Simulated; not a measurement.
# How long does CCSD(T) take for TiAlH3O3Cl4?

TiAlH3O3Cl4 has 12 atoms, and is taken here as neutral and with spin multiplicity 1. A run at the CCSD(T)/def2-SVP level (145 basis functions) needed 87 s, on 8 threads of an Intel Xeon at 2.5 GHz (Skylake/Cascade Lake).

Neighbour distances include: Ti–Cl 2.16 to 2.59 Å, Ti–Al 3.04 Å, Ti–O 1.79 Å, Al–Cl 2.40 Å. The geometry comes from a search for a transition state. Single points, computed with an electronic-structure code. Each run used 8 threads of an Intel Xeon at 2.5 GHz (Skylake/Cascade Lake).

| Method | Basis | Energy (hartree) | Dipole (D) | Wall time | Notes |
| --- | --- | --- | --- | --- | --- |
| LDA | def2-TZVPP | −3150.20800 | 1.57 | 8.1 s | also forces |
| PBE-D4 | def2-TZVPP | −3159.49082 | 1.51 | 10 s | also forces |
| B97M-V | def2-TZVPP | −3159.99352 | 1.56 | 30 s | also forces |
| r²SCAN-D4 | def2-TZVPP | −3160.54842 | 1.59 | 18 s | also forces |
| B3LYP-D4 | def2-TZVPP | −3160.92116 | 1.75 | 34 s | also forces |
| PBE0-D4 | def2-TZVPP | −3159.65020 | 1.73 | 27 s | also forces |
| ωB97M-V | def2-TZVPP | −3160.57152 | 1.78 | 54 s | also forces |
| PBE-QIDH | def2-TZVPP | −3159.08105 | – | 36 s |  |
| MP2 | def2-TZVPP | −3157.27075 | – | 28 s |  |
| CCSD(T) | def2-SVP (145 functions) | −3155.70806 | – | 87 s |  |

With matching settings and hardware, r²SCAN-D4/def2-TZVPP took about 1.8 times as long as PBE-D4/def2-TZVPP, and ωB97M-V/def2-TZVPP about 5.2 times. No ratio to PBE-D4/def2-TZVPP is drawn for PBE-QIDH/def2-TZVPP, MP2/def2-TZVPP or CCSD(T)/def2-SVP, since the runs differ in settings.

The CCSD(T)/def2-SVP run was launched with `dft run input.yaml --threads 8 --pin off --max-ram 18432MiB --backend cpu --events-out ev --progress --plain --runs-dir out`.

Times are wall-clock times, each measured once on a shared host, where other jobs can slow it. The times of the program are those of a development build of December 2026. Unless noted, its times include a search for a lower state from other starts. The results hold for the settings shown, and need not be converged.
